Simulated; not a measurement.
# Timings for C2H5Sn: r²SCAN, CCSD(T) and more

C2H5Sn (SMILES C[CH]=[SnH]) has 8 atoms, and is taken here as neutral and with spin multiplicity 2. A run at the CCSD(T)/def2-SVP level (79 basis functions) needed 52 s, on 1 thread of an Intel Xeon at 2.5 GHz (Skylake/Cascade Lake).

Neighbour distances: Sn–C 2.18 Å, C–C 1.49 Å, Sn–H 1.81 Å, C–H 1.11 to 1.12 Å. Single points, run with an electronic-structure code. Settings: unrestricted; core potential. Each run used 1 thread of an Intel Xeon at 2.5 GHz (Skylake/Cascade Lake).
- MP2 (def2-TZVPP, 182 functions; 6 frozen orbitals): 45 s; energy −292.58434 hartree, correlation energy −0.62898 hartree
- CCSD(T) (def2-SVP, 79 functions; 6 frozen orbitals): 52 s; energy −292.27831 hartree, correlation energy −0.41655 hartree

No ratio is drawn from the two times, since the runs differ in settings.

Another geometry was used too. Neighbour distances: Sn–C 2.18 Å, C–C 1.48 Å, Sn–H 1.80 Å, C–H 1.09 Å. Single point, run with an electronic-structure code. Settings: def2-SVP (79 functions); unrestricted; no search from other starts; core potential. r²SCAN-D4 took 7.5 s on 1 thread of an Intel Xeon at 2.5 GHz (Skylake/Cascade Lake). Result: energy −293.39881 hartree.

The CCSD(T)/def2-SVP run was launched with `dft run input.yaml --threads 1 --pin off --max-ram 2610MiB --events-out events.jsonl --progress --plain --runs-dir runs`.

Times are wall-clock times, each measured once on a host shared with other jobs, which makes it rough. The program was a development build of December 2026, and later builds may differ in speed. Unless noted, its times include a search for a lower state from other starts. The results hold for the settings shown, and need not be converged.
